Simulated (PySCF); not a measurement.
OsN4H12: results and run times by method

OsN4H12 has 17 atoms, and is taken here as neutral and with spin multiplicity 1. A run at the ωB97X level (148 basis functions) finished in 8.6 s in PySCF, on 4 threads of an Arm Neoverse V2, building on an earlier run. Every run below took under a minute.

Neighbour distances: Os–N 2.11 Å, N–H 1.03 Å. Single points with forces, computed with PySCF 2.14.0. Settings: Os def2-SVP with ECP60, N def2-SVP, H def2-SVP (148 functions); density fitting; started from an earlier run. Each one ran with 4 threads of an Arm Neoverse V2.

Method  Energy (hartree)  HOMO–LUMO gap (eV)  Dipole (D)  Wall time
PBE     −316.47016        1.14                0.13        7.5 s
TPSS    −316.72837        1.39                0.12        12 s
HF      −314.36812        7.23                0.09        2.7 s
ωB97X   −316.63424        6.91                0.12        8.6 s

No ratio to PBE is drawn for TPSS or ωB97X, because of a start from an earlier run.

The ωB97X run was launched with:
    OMP_NUM_THREADS=4 python run.py

Times are wall-clock times, each measured once on a host shared with other jobs, which makes it rough. The results hold for the settings shown, and need not be converged.
